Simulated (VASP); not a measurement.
# W8C8 at 2 levels of theory: results, times and hardware

The system is a slab of composition W8C8. A run at the r²SCAN level (16 atoms, 2×2×1 k mesh) finished in 8.0 min in VASP, with 1 MPI rank on an Intel Xeon.

Cell: 16 atoms, edges of 5.687, 5.687 and 16.189 Å, angles of 90°, 90° and 120°. Single point with forces and stress, computed with VASP 6.6.1. Settings: plane waves to 1000 eV with PAW (C_h, W_sv); a 3×3×1 k mesh; no spin polarisation. PBE took 24 min with 1 MPI rank on an AMD EPYC 7R43 (Zen 3). Result: no gap, largest force 0.031 eV/Å.

A busy host probably lengthened the run of PBE.

Another structure of this composition: 16 atoms, edges of 5.699, 5.699 and 17.197 Å, angles of 90°, 90° and 120°. Single point with forces and stress, computed with VASP 6.6.1. Settings: plane waves to 520 eV with PAW (C, W_sv); a 2×2×1 k mesh; no spin polarisation. r²SCAN took 8.0 min with 1 MPI rank on an Intel Xeon. Result: no gap, largest force 0.137 eV/Å.

The time of r²SCAN includes a first step with PBE, which took 2.3 min.

Each step of the r²SCAN run was launched with `mpirun -np 1 vasp_std > vasp.out`.

Times are wall-clock times, each measured once on a host shared with other jobs, which makes it rough. The 2×2×1 mesh is coarse, and a denser one would cost more. The results hold for the settings shown, and need not be converged.
